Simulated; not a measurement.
# Timings for H2SeO: r²SCAN, CCSD(T) and more

H2SeO (SMILES [O-][SeH2+]) has 4 atoms, and is taken here as neutral and with spin multiplicity 1. A run at the CCSD(T)/def2-TZVPP level (107 basis functions) finished in 3.3 s, on 1 thread of an Intel Xeon 6975P-C (Granite Rapids). Every run below took under ten seconds.

Neighbour distances: Se–O 1.66 Å, Se–H 1.56 Å. Single points, run with an electronic-structure code. Each run used 1 thread of an Intel Xeon 6975P-C (Granite Rapids).

| Method | Basis | Energy (hartree) | Correlation energy (hartree) | HOMO–LUMO gap (eV) | Dipole (D) | Wall time | Notes |
| --- | --- | --- | --- | --- | --- | --- | --- |
| PBE0 | def2-TZVPD (115 functions) | −2477.56772 | – | 6.57 | 3.76 | 1.5 s | also forces |
| CCSD(T) | def2-TZVPP (107 functions) | −2476.36838 | −0.56614 | – | – | 3.3 s | 10 frozen orbitals |

No cost ratio is given, since the runs differ in settings.

Another geometry was used too. Neighbour distances: Se–O 1.59 Å, Se–H 1.51 Å. Single point, run with an electronic-structure code. Settings: def2-SVP (56 functions); no search from other starts. r²SCAN-D4 took 0.50 s on 1 thread of an Intel Xeon 6975P-C (Granite Rapids). Result: energy −2477.48686 hartree.

The CCSD(T)/def2-TZVPP run was launched with `dft run input.yaml --threads 1 --pin off --max-ram 2610MiB --events-out events.jsonl --progress --plain --runs-dir runs`.

Times are wall-clock times, each measured once on a host shared with other jobs, which makes it rough. The program was a development build of December 2026, and later builds may differ in speed. Unless noted, its times include a search for a lower state from other starts. Results belong to these settings; their convergence is not shown here.
